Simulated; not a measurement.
Timings for C2H7ClFNOSi: PBE, CCSD(T) and more

C2H7ClFNOSi (SMILES CN[Si](F)(Cl)OC) has 14 atoms, and is taken here as neutral and with spin multiplicity 1. A run at the CCSD(T)/def2-TZVPP level (337 basis functions) needed 23 s, on one NVIDIA H100 GPU and 2 threads of an AMD EPYC 7R13 (Zen 3). Every run below took under a minute.

Neighbour distances include: Si–Cl 2.04 Å, Si–F 1.59 Å, Si–O 1.61 Å, Si–N 1.69 Å. Single points, computed with an electronic-structure code. Each run used one NVIDIA H100 GPU and 2 threads of an AMD EPYC 7R13 (Zen 3).

Method     Basis                       Energy (hartree)  Correlation energy (hartree)  HOMO–LUMO gap (eV)  Dipole (D)  Wall time  Notes
PBE-D4     def2-TZVPP (337 functions)  −1059.60759       –                             5.91                2.97        9.0 s      also forces
r²SCAN-D4  def2-TZVPP (337 functions)  −1060.08308       –                             6.83                3.05        11 s       also forces
PBE0-D4    def2-TZVPP (337 functions)  −1059.69102       –                             8.20                –           8.5 s
ωB97M-V    def2-TZVPP (337 functions)  −1060.14389       –                             11.98               3.05        12 s       also forces
ωB97X-V    def2-TZVPP (337 functions)  −1060.08023       –                             12.54               –           7.5 s
B2PLYP     def2-TZVPP (337 functions)  −1059.82628       –                             –                   –           9.0 s      15 frozen orbitals
MP2        def2-QZVPP (635 functions)  −1058.85073       −1.45390                      –                   –           14 s       15 frozen orbitals
CCSD(T)    def2-TZVPP (337 functions)  −1058.80486       −1.44553                      –                   –           23 s       15 frozen orbitals

No ratio to PBE-D4/def2-TZVPP is drawn for the higher levels, because of different settings or a GPU on a shared host.

The CCSD(T)/def2-TZVPP run was launched with:
    dft run in.yaml --threads 2 --pin off --events-out ev --progress --plain --max-ram 32768MiB --backend cuda --devices 0, --max-vram 18GiB

Times are wall-clock times, each measured once on a host shared with other jobs, which makes it rough. Other jobs may have used the GPU too. The program was a development build of December 2026, and later builds may differ in speed. Unless noted, its times include a search for a lower state from other starts. The results hold for the settings shown, and need not be converged.
